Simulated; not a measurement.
# What PBE and CCSD(T) cost for CH2Li

CH2Li has 4 atoms, and is taken here with a charge of +1 and with spin multiplicity 3, which need not be its ground state. A run at the CCSD(T)/def2-QZVPP level (152 basis functions) took 8.0 s, on 4 threads of an Arm Neoverse V1.

Neighbour distances: Li–C 1.91 Å, C–H 1.10 Å. Single points, computed with an electronic-structure code.

| Method | Basis | Energy (hartree) | Correlation energy (hartree) | Wall time | Hardware | Notes |
| --- | --- | --- | --- | --- | --- | --- |
| PBE | 6-31G (22 functions) | −46.33291 | – | 0.66 s | 1 thread, Arm Neoverse V1 | unrestricted |
| r²SCAN | 6-31G (22 functions) | −46.39400 | – | 1.5 s | 1 thread, Arm Neoverse V1 | unrestricted; also forces |
| HF | 6-31G (22 functions) | −46.13537 | – | 0.12 s | 1 thread, Arm Neoverse V1 | unrestricted |
| B3LYP | 6-31G (22 functions) | −46.42562 | – | 0.63 s | 1 thread, Arm Neoverse V1 | unrestricted |
| BHLYP | 6-31G (22 functions) | −46.39605 | – | 0.66 s | 1 thread, Arm Neoverse V1 | unrestricted |
| PBE0 | 6-31G (22 functions) | −46.34848 | – | 0.75 s | 1 thread, Arm Neoverse V1 | unrestricted; also forces |
| PBE-QIDH | 6-31G (22 functions) | −46.31056 | – | 0.69 s | 1 thread, Arm Neoverse V1 | 2 frozen orbitals; unrestricted |
| MP2 | 6-31G (22 functions) | −46.19068 | −0.05532 | 0.12 s | 1 thread, Arm Neoverse V1 | 1 frozen orbital; unrestricted |
| RPA@PBE | 6-31G (22 functions) | −46.24988 | −0.11899 | 0.75 s | 1 thread, Arm Neoverse V1 | 2 frozen orbitals; unrestricted |
| SC-NEVPT2(4,9) | 6-31G (22 functions) | −46.19699 | – | 2.8 s | 1 thread, Arm Neoverse V1 | frozen core; restricted open-shell; density fitting |
| CCSD(T) | 6-31G (22 functions) | −46.20697 | −0.07160 | 0.33 s | 1 thread, Arm Neoverse V1 | 1 frozen orbital; unrestricted |
| CCSD(T) | def2-QZVPP (152 functions) | −46.31918 | −0.14810 | 8.0 s | 4 threads, Arm Neoverse V1 | 2 frozen orbitals; unrestricted |
| CCSDT | 6-31G* (34 functions) | −46.25974 | −0.11572 | 3.5 s | 1 thread, Arm Neoverse V1 | no frozen orbitals; restricted open-shell; no search from other starts |
| CCSDT(Q) | 6-31G (22 functions) | −46.20692 | −0.07156 | 1.9 s | 1 thread, Arm Neoverse V1 | 2 frozen orbitals; unrestricted |
| CCSDTQ | 6-31G (22 functions) | −46.20693 | −0.07157 | 9.5 s | 1 thread, Arm Neoverse V1 | 2 frozen orbitals; unrestricted |
| full CI | 6-31G (22 functions) | −46.20690 | – | 1.2 s | 1 thread, Arm Neoverse V1 | 2 frozen orbitals; restricted open-shell |

No ratio to PBE/6-31G is drawn for the higher levels, because of different hardware or settings or searches for a lower state. MP2/6-31G gives 77 % of the correlation energy of CCSD(T)/6-31G.

The CCSD(T)/def2-QZVPP run was launched with `dft run in.yaml --threads 4 --pin off --events-out ev --progress --plain --max-ram 9574MiB`.

Times are wall-clock times, each measured once on a shared host, where other jobs can slow it. The times of the program are those of a development build of December 2026. Unless noted, its times include a search for a lower state from other starts. Results belong to these settings; their convergence is not shown here.
